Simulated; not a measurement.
# The cost of calculations on Ge2SiH

Ge2SiH has 4 atoms, and is taken here with a charge of +1 and with spin multiplicity 3, which need not be its ground state. A run at the CCSD(T)/cc-pVDZ level (77 basis functions) needed 1.7 min, on 1 thread of an Arm Neoverse V1. Every run below took under five minutes.

Neighbour distances: Ge–Si 2.32 to 2.34 Å, Ge–H 1.79 Å, Si–H 1.73 Å. Single points, computed with an electronic-structure code. Settings: cc-pVDZ (77 functions). Each run used 1 thread of an Arm Neoverse V1.
- PBE (unrestricted): 14 s; energy −4442.91124 hartree
- r²SCAN (unrestricted; also forces): 34 s; energy −4443.62166 hartree
- HF (unrestricted): 38 s; energy −4439.85333 hartree
- B3LYP (unrestricted): 19 s; energy −4443.78881 hartree
- PBE0 (unrestricted; also forces): 17 s; energy −4443.03193 hartree
- CCSD(T) (33 frozen orbitals; restricted open-shell; also forces): 1.7 min; energy −4440.10590 hartree, correlation energy −0.25797 hartree

No ratio to PBE is drawn for the higher levels, because of different settings or searches for a lower state.

The CCSD(T) run was launched with `dft run in.yaml --threads 1 --pin off --events-out ev --progress --plain --max-ram 2393MiB`.

Times are wall-clock times, each measured once on a shared host, where other jobs can slow it. The times of the program are those of a development build of December 2026. Unless noted, its times include a search for a lower state from other starts. The results hold for the settings shown, and need not be converged.
